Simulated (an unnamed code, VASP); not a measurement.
How long does r²SCAN take for H14SO6?

The system is a disordered cell of composition H14SO6. A run at the r²SCAN-D3(BJ) level (21 atoms, 1×1×1 k mesh) finished in 2.0 min in VASP, with 1 MPI rank on an Intel Xeon Platinum 8481C (Sapphire Rapids).

Starting cell: 21 atoms, edges of 6.000 Å, angles of 90°, 10.29 Å³ per atom. Relaxation of the atoms, run with the unnamed code. Settings: plane waves to 420 eV with PAW; a 1×1×1 k mesh; no spin polarisation; PBE. Result: gap 4.45 eV.

Another structure of this composition: 21 atoms, edges of 6.214 Å, angles of 90°, 11.43 Å³ per atom. Single point with forces and stress, run with VASP 6.6.1. Settings: plane waves to 580 eV with PAW (H, O, S); a 1×1×1 k mesh; no spin polarisation. r²SCAN-D3(BJ) took 2.0 min with 1 MPI rank on an Intel Xeon Platinum 8481C (Sapphire Rapids). Result: pressure 0.4 GPa, largest force 2.727 eV/Å.

The forces show that the atoms are well away from equilibrium. The time of r²SCAN-D3(BJ) includes a first step with PBE, which took 27 s.

Each step of the r²SCAN-D3(BJ) run was launched with:
    mpirun -np 1 vasp_gam > vasp.out

Each time is the wall time of a single run on a host shared with other jobs, which makes it rough. The unnamed code was a development build of December 2026. Gaps lie between the cell's highest filled and lowest empty level on the k mesh. The 1×1×1 mesh is coarse, and a denser one would cost more. Results belong to these settings; their convergence is not shown here.
